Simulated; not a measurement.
InGaBHO at 2 levels of theory: results, times and hardware

InGaBHO has 5 atoms, and is taken here as neutral and with spin multiplicity 1. A run at the r²SCAN-D4/def2-SVP level (91 basis functions) took 1.4 s, on 1 thread of an Intel Xeon 6975P-C (Granite Rapids). Every run below took under ten seconds.

Neighbour distances include: In–Ga 3.06 Å, In–B 2.44 Å, Ga–O 2.12 Å, B–O 1.23 Å. Single points, run with an electronic-structure code. Each one ran with 1 thread of an Intel Xeon 6975P-C (Granite Rapids).

Method     Basis                    Energy (hartree)  HOMO–LUMO gap (eV)  Wall time  Notes
r²SCAN-D4  def2-SVP (91 functions)  −2215.36147       2.13                1.4 s      no search from other starts; core potential
HF         STO-3G (56 functions)    −7682.45586       –                   2.5 s

No cost ratio is given, since the runs differ in settings.

The r²SCAN-D4/def2-SVP run was launched with:
    dft run input.yaml --threads 1 --pin off --max-ram 2610MiB --events-out events.jsonl --progress --plain --runs-dir runs

Times are wall-clock times, each measured once on a host shared with other jobs, which makes it rough. The program was a development build of December 2026, and later builds may differ in speed. Unless noted, its times include a search for a lower state from other starts. The results hold for the settings shown, and need not be converged.
